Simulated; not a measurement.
# The cost of calculations on CH3BSeZn

CH3BSeZn (SMILES C=B[Se][ZnH]) has 7 atoms, and is taken here as neutral and with spin multiplicity 1. A run at the r²SCAN-D4/def2-SVP level (106 basis functions) took 3.6 s, on 2 threads of an Intel Xeon at 2.5 GHz (Skylake/Cascade Lake). Every run below took under ten seconds.

Neighbour distances include: Zn–Se 2.31 Å, B–Se 1.84 Å, B–C 1.39 Å, Zn–H 1.51 Å. Single points, computed with an electronic-structure code. Each one ran with 2 threads of an Intel Xeon at 2.5 GHz (Skylake/Cascade Lake).
- r²SCAN-D4 (def2-SVP, 106 functions; no search from other starts): 3.6 s; energy −4245.02882 hartree, HOMO–LUMO gap 3.04 eV
- HF (STO-3G, 49 functions): 3.3 s; energy −4194.29614 hartree

No cost ratio is given, since the runs differ in settings.

The r²SCAN-D4/def2-SVP run was launched with `dft run input.yaml --threads 2 --pin off --max-ram 4350MiB --events-out events.jsonl --progress --plain --runs-dir runs`.

Each time is the wall time of a single run on a shared host, where other jobs can slow it. The program was a development build of December 2026, and later builds may differ in speed. Unless noted, its times include a search for a lower state from other starts. Results belong to these settings; their convergence is not shown here.
